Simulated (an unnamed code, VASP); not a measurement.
# PbGeSb2 at 2 levels of theory: results, times and hardware

The system is a crystal of composition PbGeSb2. A relaxation of cell and atoms at the r²SCAN+rVV10 level (8 atoms, 4×4×4 k mesh) needed 10 min in the unnamed code, on 2 threads of an AMD EPYC 7R13 (Zen 3).

Starting cell: 8 atoms, space group Cc, edges of 6.870, 6.870 and 6.200 Å, angles of 116.8°, 116.8° and 57.9°, 26.56 Å³ per atom. Relaxation of cell and atoms, computed with the unnamed code. Settings: plane waves to 500 eV with PAW; a 4×4×4 k mesh; no spin polarisation. r²SCAN+rVV10 took 10 min on 2 threads of an AMD EPYC 7R13 (Zen 3). Result: relaxed volume 27.28 Å³/atom, no gap.

The cell is the same as at the start above. Single point with forces and stress, run with VASP 6.6.1. Settings: plane waves to 500 eV with PAW (Ge_d, Pb_d, Sb); a 4×4×4 k mesh; no spin polarisation; PBEsol. Result: no gap, pressure 0.0 GPa, largest force 0.011 eV/Å.

The r²SCAN+rVV10 run was launched with `dft run input.yaml --threads 2 --pin off --max-ram 20275MiB --backend cpu --events-out ev --progress --plain --runs-dir out`.

Each time is the wall time of a single run on a host shared with other jobs, which makes it rough. The unnamed code was a development build of December 2026, and later builds may differ in speed. The results hold for the settings shown, and need not be converged.
